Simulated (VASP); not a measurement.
Ru2Rh at 2 levels of theory: results, times and hardware

The system is a crystal of composition Ru2Rh. A run at the r²SCAN level (6 atoms, 7×7×7 k mesh) took 5.2 min in VASP, with 1 MPI rank on an Intel Xeon (Emerald Rapids). Every run below took under ten minutes.

Starting cell: 6 atoms, space group Fd-3m, edges of 4.850 Å, angles of 60°, 13.44 Å³ per atom. Relaxation of cell and atoms, run with VASP 6.6.1. Settings: plane waves to 500 eV with PAW (Rh_pv, Ru_pv); a 4×4×4 k mesh; no spin polarisation. PBE took 2.8 min with 1 MPI rank on an Intel Xeon Platinum 8375C (Ice Lake). Result: relaxed volume 14.84 Å³/atom, no gap.

Another cell: 6 atoms, space group Fd-3m, edges of 4.718 Å, angles of 60°, 12.37 Å³ per atom. Single point with fields on a grid, computed with VASP 6.6.1. Settings: plane waves to 550 eV with PAW (Rh_pv, Ru_pv); a 7×7×7 k mesh; no spin polarisation. r²SCAN took 5.2 min with 1 MPI rank on an Intel Xeon (Emerald Rapids). Result: no gap, pressure 65.0 GPa.

The time of r²SCAN includes a first step with PBE, which took 73 s.

Each step of the r²SCAN run was launched with:
    mpirun -np 1 vasp_std > vasp.out

Times are wall-clock times, each measured once on a shared host, where other jobs can slow it. Results belong to these settings; their convergence is not shown here.
